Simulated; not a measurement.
# C2H2FNa at 2 levels of theory: results, times and hardware

C2H2FNa has 6 atoms, and is taken here as neutral and with spin multiplicity 1. A run at the CCSD(T)/def2-TZVPP level (153 basis functions) took 35 s, on 2 threads of an Arm Neoverse V1.

Neighbour distances include: Na–F 1.98 Å, Na–C 2.58 Å, C–C 1.21 Å, Na–H 2.35 Å. Single points, computed with an electronic-structure code. Each one ran with 2 threads of an Arm Neoverse V1.
- PBE0 (def2-TZVPD, 167 functions; also forces): 3.9 s; energy −339.29932 hartree, HOMO–LUMO gap 6.32 eV, dipole 7.20 D
- CCSD(T) (def2-TZVPP, 153 functions; 4 frozen orbitals): 35 s; energy −339.02728 hartree, correlation energy −0.79245 hartree

No ratio is drawn from the two times, since the runs differ in settings.

The CCSD(T)/def2-TZVPP run was launched with `dft run input.yaml --threads 2 --pin off --max-ram 4350MiB --events-out events.jsonl --progress --plain --runs-dir runs`.

Times are wall-clock times, each measured once on a shared host, where other jobs can slow it. The program was a development build of December 2026, and later builds may differ in speed. Unless noted, its times include a search for a lower state from other starts. The results hold for the settings shown, and need not be converged.
